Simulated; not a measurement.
# The cost of calculations on GaH4Br

GaH4Br has 6 atoms, and is taken here as neutral and with spin multiplicity 1. A geometry optimisation at the PBE0-D4/def2-SVP level (84 basis functions) needed 12 s, on 2 threads of an Intel Xeon 6975P-C (Granite Rapids). Every run below took under a minute.

Neighbour distances at the start: Br–H 1.51 Å, Ga–H 1.57 to 1.58 Å. No bond of normal length joins GaH3 and HBr, which come within 1.86 Å. Geometry optimisation, computed with an electronic-structure code. Settings: def2-SVP (84 functions). PBE0-D4 took 12 s on 2 threads of an Intel Xeon 6975P-C (Granite Rapids). Result: energy −4500.26901 hartree, dipole 2.29 D.

Neighbour distances at the start: Br–H 1.51 Å, Ga–H 1.57 to 1.58 Å. No bond of normal length joins GaH3 and HBr, which come within 1.86 Å. Geometry optimisation, computed with an electronic-structure code. Settings: def2-SVP (84 functions). PBE took 9.1 s on 2 threads of an Intel Xeon 6975P-C (Granite Rapids). Result: energy −4500.12931 hartree, dipole 2.39 D.

The PBE0-D4 run was launched with `dft run input.yaml --threads 2 --pin off --max-ram 3072MiB --backend cpu --events-out ev --progress --plain --runs-dir out`.

Each time is the wall time of a single run on a host shared with other jobs, which makes it rough. The program was a development build of December 2026, and later builds may differ in speed. Unless noted, its times include a search for a lower state from other starts. Results belong to these settings; their convergence is not shown here.
